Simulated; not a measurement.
# C4H2F2Hf: results and run times by method

C4H2F2Hf has 9 atoms, and is taken here as neutral and with spin multiplicity 1. A run at the CCSD(T)/def2-SVP level (126 basis functions) took 50 s, on 2 threads of an Arm Neoverse V2.

Neighbour distances include: Hf–F 1.90 Å, Hf–C 2.18 Å, C–C 1.22 to 1.37 Å, Hf–H 1.84 Å. Single points, run with an electronic-structure code. Settings: core potential. Each run used 2 threads of an Arm Neoverse V2.

| Method | Basis | Energy (hartree) | Correlation energy (hartree) | Wall time | Notes |
| --- | --- | --- | --- | --- | --- |
| MP2 | def2-TZVPP (270 functions) | −400.61481 | −1.41110 | 11 s | 6 frozen orbitals |
| CCSD(T) | def2-SVP (126 functions) | −399.90237 | −1.14613 | 50 s | 6 frozen orbitals |

No cost ratio is given, since the runs differ in settings.

The CCSD(T)/def2-SVP run was launched with `dft run input.yaml --threads 2 --pin off --max-ram 6090MiB --events-out events.jsonl --progress --plain --runs-dir runs`.

Times are wall-clock times, each measured once on a host shared with other jobs, which makes it rough. The program was a development build of December 2026, and later builds may differ in speed. Unless noted, its times include a search for a lower state from other starts. Results belong to these settings; their convergence is not shown here.
